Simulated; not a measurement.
Timings for C4H5FO3Si: HF and r²SCAN

C4H5FO3Si (SMILES F[SiH2]OC1=COC=CO1) has 14 atoms, and is taken here as neutral and with spin multiplicity 1. A run at the r²SCAN-D4/def2-SVP level (155 basis functions) needed 1.9 s, on 4 threads of an Arm Neoverse V2.

Neighbour distances include: Si–F 1.61 Å, Si–O 1.63 Å, C–O 1.33 to 1.40 Å, C–C 1.32 to 1.33 Å. Single points, computed with an electronic-structure code. Each run used 4 threads of an Arm Neoverse V2.

Method     Basis                     Energy (hartree)  Wall time  Notes
r²SCAN-D4  def2-SVP (155 functions)  −769.73414        1.9 s      no search from other starts
HF         STO-3G (54 functions)     −757.68645        0.20 s

No ratio is drawn from the two times, since the runs differ in settings.

The r²SCAN-D4/def2-SVP run was launched with:
    dft run input.yaml --threads 4 --pin off --max-ram 7830MiB --events-out events.jsonl --progress --plain --runs-dir runs

Each time is the wall time of a single run on a host shared with other jobs, which makes it rough. The times of the program are those of a development build of December 2026. Unless noted, its times include a search for a lower state from other starts. Results belong to these settings; their convergence is not shown here.
